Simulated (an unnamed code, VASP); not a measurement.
# What PBE0 cost for LaCu2Ge2

The system is a crystal of composition LaCu2Ge2. A run at the PBE0 level (5 atoms, 3×3×2 k mesh) took 26 min in VASP, with 4 MPI ranks on an Intel Xeon Platinum 8488C (Sapphire Rapids).

Starting cell: 5 atoms, space group I4/mmm, edges of 4.225, 4.225 and 6.061 Å, angles of 69.6°, 69.6° and 90°, 18.83 Å³ per atom. Relaxation of cell and atoms, computed with the unnamed code. Settings: plane waves to 500 eV with PAW; a 5×5×5 k mesh; no spin polarisation; r²SCAN. Result: relaxed volume 18.09 Å³/atom, no gap.

Another cell: 5 atoms, space group I4/mmm, edges of 4.223, 4.223 and 5.848 Å, angles of 68.8°, 68.8° and 90°, 17.93 Å³ per atom. Single point with forces, stress and populations, run with VASP 6.6.1. Settings: plane waves to 520 eV with PAW (Cu, Ge_d, La); a 3×3×2 k mesh; spin-polarised; symmetry off. PBE0 took 26 min with 4 MPI ranks on an Intel Xeon Platinum 8488C (Sapphire Rapids). Result: no gap, pressure 0.8 GPa, largest force 0.582 eV/Å, net moment 0.11 μB.

The forces show that the atoms are well away from equilibrium. The time of PBE0 includes a first step with PBE, which took 26 s.

Each step of the PBE0 run was launched with `mpirun -np 4 vasp_std > vasp.out`.

Times are wall-clock times, each measured once on a host shared with other jobs, which makes it rough. The 3×3×2 mesh is coarse, and a denser one would cost more. Results belong to these settings; their convergence is not shown here.
